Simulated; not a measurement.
# How long does r²SCAN take for C4H5FOS?

C4H5FOS (SMILES CC1(F)OCC1=S) has 12 atoms, and is taken here as neutral and with spin multiplicity 1. A run at the r²SCAN-D4/def2-SVP level (127 basis functions) took 3.3 s, on 2 threads of an Intel Xeon at 2.7 GHz.

Neighbour distances include: C–S 1.60 Å, C–F 1.38 Å, C–O 1.41 to 1.43 Å, C–C 1.50 to 1.52 Å. Single points, computed with an electronic-structure code. Hardware for each run: 2 threads of an Intel Xeon at 2.7 GHz.

| Method | Basis | Energy (hartree) | Wall time | Notes |
| --- | --- | --- | --- | --- |
| r²SCAN-D4 | def2-SVP (127 functions) | −728.07058 | 3.3 s | no search from other starts |
| HF | STO-3G (44 functions) | −717.53981 | 0.53 s |  |

No cost ratio is given, since the runs differ in settings.

The r²SCAN-D4/def2-SVP run was launched with `dft run input.yaml --threads 2 --pin off --max-ram 4350MiB --events-out events.jsonl --progress --plain --runs-dir runs`.

Each time is the wall time of a single run on a shared host, where other jobs can slow it. The times of the program are those of a development build of December 2026. Unless noted, its times include a search for a lower state from other starts. Results belong to these settings; their convergence is not shown here.
